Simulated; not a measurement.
# Timings for CH6B2N: r²SCAN, CCSD(T) and more

CH6B2N has 10 atoms, and is taken here with a charge of +1 and with spin multiplicity 1. A run at the CCSD(T)/def2-TZVP level (160 basis functions) took 8.4 s, on 2 threads of an Intel Xeon 6975P-C (Granite Rapids). Every run below took under ten seconds.

Neighbour distances include: C–N 1.42 Å, B–N 1.38 Å, B–B 1.72 Å, C–H 1.09 Å. Single points, run with an electronic-structure code. Hardware for each run: 2 threads of an Intel Xeon 6975P-C (Granite Rapids).
- r²SCAN-D4 (def2-SVP, 86 functions; no search from other starts): 0.60 s; energy −145.70222 hartree, HOMO–LUMO gap 6.87 eV
- HF (STO-3G, 26 functions): 0.08 s; energy −143.18971 hartree

No ratio is drawn from the two times, since the runs differ in settings.

Another geometry was used too. Neighbour distances include: C–N 1.46 Å, B–N 1.39 Å, B–B 1.75 Å, C–H 1.10 to 1.11 Å. Single point, computed with an electronic-structure code. Settings: def2-TZVP (160 functions). CCSD(T) (4 frozen orbitals) took 8.4 s on 2 threads of an Intel Xeon 6975P-C (Granite Rapids). Result: energy −145.60857 hartree, correlation energy −0.60970 hartree.

The CCSD(T)/def2-TZVP run was launched with `dft run input.yaml --threads 2 --pin off --max-ram 4350MiB --events-out events.jsonl --progress --plain --runs-dir runs`.

Each time is the wall time of a single run on a shared host, where other jobs can slow it. The program was a development build of December 2026, and later builds may differ in speed. Unless noted, its times include a search for a lower state from other starts. The results hold for the settings shown, and need not be converged.
